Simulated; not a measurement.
# The cost of calculations on Si3H6S

Si3H6S (SMILES S[SiH]1[SiH2][SiH2]1) has 10 atoms, and is taken here as neutral and with spin multiplicity 1. A run at the CCSD(T)/def2-TZVPP level (252 basis functions) needed 1.8 min, on 2 threads of an Intel Xeon 6975P-C (Granite Rapids).

Neighbour distances: Si–S 2.13 Å, Si–Si 2.32 to 2.33 Å, S–H 1.34 Å, Si–H 1.48 to 1.49 Å. Single points, computed with an electronic-structure code. Each run used 2 threads of an Intel Xeon 6975P-C (Granite Rapids).

| Method | Basis | Energy (hartree) | Correlation energy (hartree) | HOMO–LUMO gap (eV) | Dipole (D) | Wall time | Notes |
| --- | --- | --- | --- | --- | --- | --- | --- |
| LDA | def2-TZVPP (252 functions) | −1265.41931 | – | 3.62 | – | 1.9 s |  |
| revPBE-D4 | def2-TZVPP (252 functions) | −1270.08413 | – | 3.70 | – | 2.3 s |  |
| B97M-V | def2-TZVPP (252 functions) | −1269.99024 | – | 4.05 | – | 8.0 s |  |
| r²SCAN-D4 | def2-TZVPP (252 functions) | −1270.20288 | – | 4.06 | 0.90 | 4.5 s | also forces |
| CAM-B3LYP-D4 | def2-TZVPP (252 functions) | −1270.33028 | – | 7.87 | – | 4.1 s |  |
| HSE06-D4 | def2-TZVPP (252 functions) | −1269.78371 | – | 4.74 | – | 3.9 s |  |
| PBE0-D4 | def2-TZVPP (252 functions) | −1269.81182 | – | 5.50 | – | 4.4 s |  |
| PBE-QIDH | def2-TZVPP (252 functions) | −1269.45464 | – | – | – | 5.5 s | 20 frozen orbitals |
| MP2 | def2-QZVPP (460 functions) | −1268.46677 | −0.58581 | – | – | 22 s | 20 frozen orbitals |
| RPA@PBE | def2-TZVPP (252 functions) | −1268.79869 | −1.01864 | – | – | 6.0 s | 20 frozen orbitals |
| CCSD(T) | def2-TZVPP (252 functions) | −1268.48259 | −0.63884 | – | – | 1.8 min | 20 frozen orbitals |

With matching settings and hardware, PBE-QIDH/def2-TZVPP took about 2.8 times as long as LDA/def2-TZVPP, RPA@PBE/def2-TZVPP about 3.1 times and CCSD(T)/def2-TZVPP about 55 times. No ratio to LDA/def2-TZVPP is drawn for r²SCAN-D4/def2-TZVPP or MP2/def2-QZVPP, since the runs differ in settings.

The CCSD(T)/def2-TZVPP run was launched with `dft run in.yaml --threads 2 --pin off --events-out ev --progress --plain --max-ram 4352MiB`.

Each time is the wall time of a single run on a shared host, where other jobs can slow it. The program was a development build of December 2026, and later builds may differ in speed. Unless noted, its times include a search for a lower state from other starts. Results belong to these settings; their convergence is not shown here.
